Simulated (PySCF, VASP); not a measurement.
# What PBE cost for GaHCl2

The system is GaHCl2 in a periodic box. A run at the G₀W₀@PBE0 level (4 atoms, 1×1×1 k mesh) finished in PySCF, on 2 threads of an Intel Xeon at 2.7 GHz, building on an earlier run.

Cell: 4 atoms, edges of 12.000, 13.000 and 11.000 Å, angles of 90°. Single points, run with PySCF 2.14.0. Settings: Gaussian basis def2-svp (all-electron); a 1×1×1 k mesh; no spin polarisation; integrals read from an earlier run. Each run used 2 threads of an Intel Xeon at 2.7 GHz.

| Method | Gap (eV) | Correlation energy (eV/atom) | Notes |
| --- | --- | --- | --- |
| RPA@PBE | – | −4.850 | 19 frozen bands |
| G₀W₀@PBE0 | 11.21 | – | 19 frozen bands |

The 11.21 eV of G₀W₀@PBE0 is a quasiparticle gap; its starting point has 7.43 eV.

The cell is the same as above. Single points with forces and stress, computed with VASP 6.6.1. Settings: plane waves to 520 eV with PAW (Cl, Ga_d, H); a 1×1×1 k mesh; no spin polarisation. Each run used 1 MPI rank on an Intel Xeon Platinum 8488C (Sapphire Rapids).

| Method | Gap (eV) | Largest force (eV/Å) | Wall time | Notes |
| --- | --- | --- | --- | --- |
| PBE | 5.21 | 0.241 | 1.9 min |  |
| SCAN | 5.76 | 0.367 | 6.7 min |  |
| r²SCAN0 | 7.80 | 0.380 | 8.6 min | PRECFOCK = Fast |

No ratio to PBE is drawn for SCAN or r²SCAN0, since the runs differ in settings. From PBE to r²SCAN0 the gap goes from 5.21 to 7.80 eV. The time of r²SCAN0 includes a first step with PBE, which took 81 s.

The G₀W₀@PBE0 run was launched with `OMP_NUM_THREADS=2 python -u run.py > log`.

Times are wall-clock times, each measured once on a shared host, where other jobs can slow it. Gaps lie between the cell's highest filled and lowest empty level on the k mesh. Results belong to these settings; their convergence is not shown here.
